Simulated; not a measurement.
C6H2N4 at 3 levels of theory: results, times and hardware

C6H2N4 (SMILES N#Cc1cncnc1C#N) has 12 atoms, and is taken here as neutral and with spin multiplicity 1. A run at the CCSD(T)/def2-SVP level (150 basis functions) took 85 s, on 2 threads of an Arm Neoverse V2. Every run below took under five minutes.

Neighbour distances: C–N 1.16 to 1.33 Å, C–C 1.40 to 1.44 Å, C–H 1.10 Å. Single points, run with an electronic-structure code. Each one ran with 2 threads of an Arm Neoverse V2.

Method   Basis                       Energy (hartree)  Correlation energy (hartree)  Wall time  Notes
MP2      def2-TZVPP (338 functions)  −447.95448        −1.66001                      22 s       10 frozen orbitals
CCSD(T)  def2-SVP (150 functions)    −447.24029        −1.45538                      85 s       10 frozen orbitals

No cost ratio is given, since the runs differ in settings.

Another geometry was used too. Neighbour distances: C–N 1.14 to 1.33 Å, C–C 1.40 to 1.42 Å, C–H 1.08 Å. Single point, run with an electronic-structure code. Settings: def2-SVP (150 functions); no search from other starts. r²SCAN-D4 took 3.9 s on 2 threads of an Arm Neoverse V2. Result: energy −448.20408 hartree, HOMO–LUMO gap 3.33 eV.

The CCSD(T)/def2-SVP run was launched with:
    dft run input.yaml --threads 2 --pin off --max-ram 5220MiB --events-out events.jsonl --progress --plain --runs-dir runs

Times are wall-clock times, each measured once on a shared host, where other jobs can slow it. The program was a development build of December 2026, and later builds may differ in speed. Unless noted, its times include a search for a lower state from other starts. The results hold for the settings shown, and need not be converged.
